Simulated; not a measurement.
What r²SCAN and PBE0 cost for CHPS

CHPS has 4 atoms, and is taken here as neutral and with spin multiplicity 3, which need not be its ground state. A geometry optimisation at the PBE0/def2-TZVP level (111 basis functions) finished in 16 s, on 1 thread of an Intel Xeon Platinum 8488C (Sapphire Rapids). Every run below took under a minute.

Neighbour distances at the start: C–S 1.60 Å, C–P 1.71 Å, P–H 1.41 Å. Geometry optimisation, computed with an electronic-structure code. Settings: def2-TZVP (111 functions); unrestricted. PBE0 took 16 s on 1 thread of an Intel Xeon Platinum 8488C (Sapphire Rapids). Result: energy −777.86392 hartree, dipole 1.09 D.

Another geometry was used too. Neighbour distances: C–S 1.56 Å, C–P 1.64 Å, P–H 1.40 Å. Single point, run with an electronic-structure code. Settings: def2-SVP (55 functions); unrestricted; no search from other starts. r²SCAN-D4 took 1.1 s on 2 threads of an Arm Neoverse V2. Result: energy −777.79853 hartree.

The PBE0/def2-TZVP run was launched with:
    dft run in.yaml --threads 1 --pin off --events-out ev --progress --plain --max-ram 2176MiB

Times are wall-clock times, each measured once on a shared host, where other jobs can slow it. The program was a development build of December 2026, and later builds may differ in speed. Unless noted, its times include a search for a lower state from other starts. The results hold for the settings shown, and need not be converged.
